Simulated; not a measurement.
Timings for CuAs: PBE and r²SCAN

The system is a crystal of composition CuAs. A relaxation of cell and atoms at the r²SCAN level (2 atoms, 6×6×6 k mesh) took 21 s, on 1 thread of an Arm Neoverse V1. Every run below took under a minute.

Starting cell: 2 atoms, space group F-43m, edges of 3.612 Å, angles of 60°, 16.66 Å³ per atom. Relaxations of cell and atoms, run with an electronic-structure code. Settings: a 6×6×6 k mesh; no spin polarisation.

Method  Basis        Relaxed volume (Å³/atom)  Gap (eV)  Wall time  Hardware
PBE     PAW, 420 eV  20.21                     none      26 s       1 thread, Intel Xeon Platinum 8259CL (Cascade Lake)
r²SCAN  PAW, 500 eV  19.53                     none      21 s       1 thread, Arm Neoverse V1

No ratio is drawn from the two times, since the runs differ in hardware and settings.

The r²SCAN run was launched with:
    dft run input.yaml --threads 1 --pin off --max-ram 3072MiB --backend cpu --events-out ev --progress --plain --runs-dir out

Each time is the wall time of a single run on a shared host, where other jobs can slow it. The program was a development build of December 2026, and later builds may differ in speed. The results hold for the settings shown, and need not be converged.
